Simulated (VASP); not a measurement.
# The cost of calculations on PdHg3O4

The system is a crystal of composition PdHg3O4. A run at the r²SCAN+rVV10 level (8 atoms, 6×6×6 k mesh) needed 5.6 min in VASP, with 1 MPI rank on an Intel Xeon. Every run below took under ten minutes.

Cell: 8 atoms, space group Pm-3m, edges of 4.752 Å, angles of 90°, 13.41 Å³ per atom. Single points, run with VASP 6.6.1. Settings: no spin polarisation. Hardware for each run: 1 MPI rank on an Intel Xeon.

| Method | Basis | k mesh | Gap (eV) | Pressure (GPa) | Wall time |
| --- | --- | --- | --- | --- | --- |
| PBEsol | PAW (Hg, O, Pd), 600 eV | 4×4×4 | none | 1.1 | 64 s |
| r²SCAN+rVV10 | PAW (Hg, O, Pd), 660 eV | 6×6×6 | none | 2.0 | 5.6 min |

No ratio is drawn from the two times, since the runs differ in settings. The time of r²SCAN+rVV10 includes a first step with PBE, which took 86 s.

Each step of the r²SCAN+rVV10 run was launched with `mpirun -np 1 vasp_std > vasp.out`.

Each time is the wall time of a single run on a host shared with other jobs, which makes it rough. The results hold for the settings shown, and need not be converged.
